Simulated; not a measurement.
TiTa2N3 at 2 levels of theory: results, times and hardware

The system is a crystal of composition TiTa2N3. A run at the r²SCAN level (6 atoms, 12×12×12 k mesh) needed 65 s, on 4 threads of an Arm Neoverse V2. Every run below took under five minutes.

Cell: 6 atoms, space group P-62m, edges of 5.179, 5.179 and 2.914 Å, angles of 90°, 90° and 120°, 11.28 Å³ per atom. Single points with forces and stress, run with an electronic-structure code. Settings: no spin polarisation. Each run used 4 threads of an Arm Neoverse V2.

Method  Basis        k mesh    Gap (eV)  Pressure (GPa)  Largest force (eV/Å)  Wall time  Notes
PBE     PAW, 420 eV  6×6×6     none      −0.1            0.005                 1.7 s
r²SCAN  PAW, 500 eV  12×12×12  none      −4.0            0.017                 65 s       also bands on a path, DOS, Bader charges, populations and fields on a grid

No ratio is drawn from the two times, since the runs differ in settings.

The r²SCAN run was launched with:
    dft run input.yaml --threads 4 --pin off --max-ram 8192MiB --backend cpu --events-out ev --progress --plain --runs-dir out

Each time is the wall time of a single run on a shared host, where other jobs can slow it. The program was a development build of December 2026, and later builds may differ in speed. The results hold for the settings shown, and need not be converged.
